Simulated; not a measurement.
# ZnCl2 at 10 levels of theory: results, times and hardware

ZnCl2 has 3 atoms, and is taken here with a charge of −1 and with spin multiplicity 2. A run at the CCSD(T)/def2-TZVPPD level (169 basis functions) finished in 30 s, on 4 threads of an Arm Neoverse V1, building on an earlier run. Every run below took under a minute.

Neighbour distances: Zn–Cl 2.27 to 2.28 Å. Single points, computed with an electronic-structure code. Settings: unrestricted; no search from other starts. Hardware for each run: 4 threads of an Arm Neoverse V1.

| Method | Basis | Energy (hartree) | Correlation energy (hartree) | Wall time | Notes |
| --- | --- | --- | --- | --- | --- |
| LDA | def2-TZVPD (143 functions) | −2694.11310 | – | 0.95 s | started from an earlier run |
| PBE-D4 | def2-TZVPD (143 functions) | −2699.33847 | – | 1.7 s | started from an earlier run |
| r²SCAN-D4 | def2-TZVPD (143 functions) | −2699.90848 | – | 4.5 s | started from an earlier run |
| HF | 6-31G (53 functions) | −2696.59375 | – | 0.30 s |  |
| BHLYP-D4 | def2-TZVPD (143 functions) | −2699.94464 | – | 2.9 s | started from an earlier run |
| r²SCANh-D4 | def2-TZVPD (143 functions) | −2699.89076 | – | 5.0 s | started from an earlier run |
| ωB97M-V | def2-TZVPD (143 functions) | −2699.83838 | – | 7.5 s | started from an earlier run |
| MP2 | def2-TZVPD (143 functions) | −2697.77251 | −0.78692 | 1.6 s | 19 frozen orbitals; started from an earlier run |
| RPA@PBE | def2-TZVPD (143 functions) | −2698.06169 | −1.14239 | 2.6 s | 19 frozen orbitals; started from an earlier run |
| CCSD(T) | def2-TZVPPD (169 functions) | −2697.87980 | −0.89392 | 30 s | 19 frozen orbitals; started from an earlier run |

No ratio to PBE-D4/def2-TZVPD is drawn for the higher levels, because of different settings or a start from an earlier run. The highest filled level lies above zero in at least one run, where the extra charge is then held only by the finite basis.

The CCSD(T)/def2-TZVPPD run was launched with `dft run in.yaml --threads 4 --pin off --events-out ev --progress --plain --max-ram 3916MiB`.

Times are wall-clock times, each measured once on a host shared with other jobs, which makes it rough. The program was a development build of December 2026, and later builds may differ in speed. The results hold for the settings shown, and need not be converged.
